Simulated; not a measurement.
How long does CCSD(T) take for LiBHF?

LiBHF has 4 atoms, and is taken here as neutral and with spin multiplicity 1. A run at the CCSD(T)/def2-TZVPP level (95 basis functions) finished in 4.2 s, on 1 thread of an Arm Neoverse V1. Every run below took under ten seconds.

Neighbour distances: B–F 1.43 Å, Li–F 1.85 Å, Li–B 2.04 Å, B–H 1.23 Å. Single points, run with an electronic-structure code. Each one ran with 1 thread of an Arm Neoverse V1.

Method   Basis                       Energy (hartree)  Correlation energy (hartree)  HOMO–LUMO gap (eV)  Dipole (D)  Wall time  Notes
PBE0     def2-TZVPD (103 functions)  −132.69273        –                             3.68                4.82        1.8 s      also forces
CCSD(T)  def2-TZVPP (95 functions)   −132.61353        −0.42397                      –                   –           4.2 s      2 frozen orbitals

No cost ratio is given, since the runs differ in settings.

Another geometry was used too. Neighbour distances: B–F 1.41 Å, Li–F 1.99 Å, Li–B 1.95 Å, B–H 1.19 Å. Single point, run with an electronic-structure code. Settings: def2-SVP (42 functions); no search from other starts. r²SCAN-D4 took 0.93 s on 1 thread of an Arm Neoverse V1. Result: energy −132.61682 hartree.

The CCSD(T)/def2-TZVPP run was launched with:
    dft run input.yaml --threads 1 --pin off --max-ram 2610MiB --events-out events.jsonl --progress --plain --runs-dir runs

Each time is the wall time of a single run on a host shared with other jobs, which makes it rough. The times of the program are those of a development build of December 2026. Unless noted, its times include a search for a lower state from other starts. Results belong to these settings; their convergence is not shown here.
